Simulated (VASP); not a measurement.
# How long does r²SCAN take for LuOs2Si2?

The system is a disordered cell of composition LuOs2Si2. A run at the r²SCAN level (5 atoms, 4×4×4 shifted k mesh) finished in 3.9 min in VASP, with 1 MPI rank on an Intel Xeon.

Cell: 5 atoms, edges of 4.225, 4.565 and 4.725 Å, angles of 79.3°, 94° and 86.5°, 17.82 Å³ per atom. Single point with forces, stress and fields on a grid, run with VASP 6.6.1. Settings: plane waves to 520 eV with PAW (Lu, Os, Si); a 4×3×3 k mesh; no spin polarisation. LDA took 44 s with 1 MPI rank on an AMD EPYC 9R14 (Zen 4). Result: no gap, pressure 1.2 GPa, largest force 4.611 eV/Å.

The forces show that the atoms are well away from equilibrium.

Another structure of this composition: 5 atoms, edges of 4.223, 4.963 and 4.208 Å, angles of 87.4°, 81.9° and 90.5°, 17.44 Å³ per atom. Single point with forces and stress, computed with VASP 6.6.1. Settings: plane waves to 580 eV with PAW (Lu, Os, Si); a 4×4×4 shifted k mesh; no spin polarisation. r²SCAN took 3.9 min with 1 MPI rank on an Intel Xeon. Result: no gap, pressure −2.3 GPa, largest force 3.457 eV/Å.

The forces show that the atoms are well away from equilibrium. The time of r²SCAN includes a first step with PBE, which took 73 s.

Each step of the r²SCAN run was launched with `mpirun -np 1 vasp_std > vasp.out`.

Times are wall-clock times, each measured once on a shared host, where other jobs can slow it. The 4×3×3 mesh is coarse, and a denser one would cost more. The results hold for the settings shown, and need not be converged.
